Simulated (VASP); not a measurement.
# What r²SCAN and HSE06 cost for NiHO2

The system is a crystal of composition NiHO2. A run at the HSE06 level (4 atoms, 5×5×5 k mesh) took 23 min in VASP, with 1 MPI rank on an Intel Xeon Platinum 8488C (Sapphire Rapids).

Cell: 4 atoms, space group R-3m, edges of 2.886, 2.886 and 4.800 Å, angles of 72.5°, 107.5° and 120°, 8.12 Å³ per atom. Single point with forces, stress and fields on a grid, computed with VASP 6.6.1. Settings: plane waves to 520 eV with PAW (H, Ni, O); a 5×5×5 k mesh; no spin polarisation. HSE06 took 23 min with 1 MPI rank on an Intel Xeon Platinum 8488C (Sapphire Rapids). Result: no gap, pressure −4.8 GPa, largest force 1.346 eV/Å.

The forces show that the atoms are well away from equilibrium. The time of HSE06 includes a first step with PBE, which took 6.9 s.

Another cell: 4 atoms, space group R-3m, edges of 2.861, 2.861 and 4.758 Å, angles of 72.5°, 107.5° and 120°, 7.91 Å³ per atom. Single point with forces and stress, run with VASP 6.6.1. Settings: plane waves to 660 eV with PAW (H, Ni, O); a 10×10×10 k mesh; no spin polarisation. r²SCAN took 5.9 min with 1 MPI rank on an AMD EPYC 7R13 (Zen 3). Result: no gap, pressure 1.7 GPa, largest force 1.596 eV/Å.

The forces show that the atoms are well away from equilibrium. The time of r²SCAN includes a first step with PBE, which took 98 s. A busy host probably lengthened the run of r²SCAN.

Each step of the HSE06 run was launched with `mpirun -np 1 vasp_std > vasp.out`.

Each time is the wall time of a single run on a host shared with other jobs, which makes it rough. The 5×5×5 mesh is coarse, and a denser one would cost more. Results belong to these settings; their convergence is not shown here.
